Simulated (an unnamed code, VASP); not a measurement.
# The cost of calculations on PoO2

The system is a crystal of composition PoO2. A run at the G₀W₀@PBE level (3 atoms, 6×6×6 k mesh) finished in 18 s in the unnamed code, on one NVIDIA H100 GPU and 2 threads of an AMD EPYC 7R13 (Zen 3).

Cell: 3 atoms, space group Fm-3m, edges of 4.021 Å, angles of 60°, 15.33 Å³ per atom. Single points, computed with the unnamed code.

| Method | Basis | k mesh | Gap (eV) | Pressure (GPa) | Wall time | Hardware | Notes |
| --- | --- | --- | --- | --- | --- | --- | --- |
| PBE | all-electron LAPW | 6×6×6 | 1.43 | −12.4 | 6.1 s | 2 threads, Intel Xeon Platinum 8375C (Ice Lake) | no spin polarisation; also forces, stress and bands on a path |
| r²SCAN+SOC | fully relativistic PAW, 600 eV | 8×8×8 | 1.31 | −14.9 | 43 s | 2 threads, Arm Neoverse V1 | noncollinear spin; also forces, stress and DOS |
| HSE06 | PAW, 600 eV | 6×6×6 | 2.34 | −20.1 | 37 s | 1 × NVIDIA H100 + 2 threads, AMD EPYC 7R13 (Zen 3) | no spin polarisation; also forces, stress and bands on a path |
| PBE0 | PAW, 600 eV | 6×6×6 | 3.01 | −20.3 | 36 s | 1 × NVIDIA H100 + 2 threads, AMD EPYC 7R13 (Zen 3) | no spin polarisation; also forces, stress, bands on a path and fields on a grid |
| G₀W₀@HSE06 | PAW, 600 eV | 6×6×6 | 1.92 | – | 36 s | 1 × NVIDIA H100 + 2 threads, AMD EPYC 7R13 (Zen 3) | 137 empty bands; screening to 120 eV; contour deformation; no spin polarisation |
| G₀W₀@PBE | PAW, 600 eV | 6×6×6 | 1.66 | – | 18 s | 1 × NVIDIA H100 + 2 threads, AMD EPYC 7R13 (Zen 3) | 340 empty bands; screening to 220 eV; contour deformation; no spin polarisation |

No ratio to PBE is drawn for the higher levels, since the runs differ in hardware and settings. The 1.92 eV of G₀W₀@HSE06 is a quasiparticle gap; its starting point has 2.34 eV.

The cell is the same as above. Single points, computed with VASP 6.6.1. Settings: no spin polarisation.

| Method | Basis | k mesh | Gap (eV) | Pressure (GPa) | Hardware | Notes |
| --- | --- | --- | --- | --- | --- | --- |
| RPBE | PAW (O, Po_d), 600 eV | 8×8×8 | 1.49 | −9.9 | 1 MPI rank, AMD EPYC 7R13 (Zen 3) |  |
| r²SCAN | PAW (O, Po_d), 520 eV | 8×8×8 | 1.74 | −17.4 | 1 MPI rank, Intel Xeon Platinum 8259CL (Cascade Lake) |  |
| B3LYP-D3(BJ) | PAW (O, Po_d), 520 eV | 5×5×5 | 2.93 | −19.9 | 1 MPI rank, Intel Xeon Platinum 8488C (Sapphire Rapids) | also field gradients |

Starting cell: 3 atoms, edges of 4.021 Å, angles of 60°, 15.33 Å³ per atom. Relaxation of the atoms, run with VASP 6.6.1. Settings: plane waves to 710 eV with PAW (O, Po_d); a 4×4×4 k mesh; no spin polarisation; r²SCAN with 8 MPI ranks on an Intel Xeon Platinum 8488C (Sapphire Rapids). Result: gap 2.19 eV.

Each step of the r²SCAN (relaxation) run was launched with `mpirun -np 8 vasp_std > vasp.out`.

Each time is the wall time of a single run on a host shared with other jobs, which makes it rough. Other jobs may have used the GPU too. The times of the unnamed code are those of a development build of December 2026. With spin, its times can include a search for a lower state. Gaps are read on the k mesh, which can miss the band edges. Results belong to these settings; their convergence is not shown here.
